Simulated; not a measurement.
# How long does r²SCAN take for Ru2Al3?

The system is a crystal of composition Ru2Al3. A run at the r²SCAN level (10 atoms, 6×6×10 k mesh) took 48 s, on 1 thread of an Intel Xeon Platinum 8488C (Sapphire Rapids). Every run below took under five minutes.

Cell: 10 atoms, space group P4/m, edges of 6.706, 6.706 and 3.092 Å, angles of 90°, 13.91 Å³ per atom. Single points with forces and stress, run with an electronic-structure code. Settings: a 6×6×10 k mesh; no spin polarisation. Hardware for each run: 1 thread of an Intel Xeon Platinum 8488C (Sapphire Rapids).

| Method | Basis | Gap (eV) | Pressure (GPa) | Largest force (eV/Å) | Wall time | Notes |
| --- | --- | --- | --- | --- | --- | --- |
| PBE | PAW, 420 eV | none | 0.0 | 0.007 | 3.6 min | also bands on a path, DOS, Bader charges, populations and fields on a grid |
| r²SCAN | PAW, 500 eV | none | −4.1 | 0.078 | 48 s |  |

No cost ratio is given, since the runs differ in settings.

The r²SCAN run was launched with `dft run input.yaml --threads 1 --pin off --max-ram 2560MiB --backend cpu --events-out ev --progress --plain --runs-dir out`.

Times are wall-clock times, each measured once on a shared host, where other jobs can slow it. The program was a development build of December 2026, and later builds may differ in speed. Results belong to these settings; their convergence is not shown here.
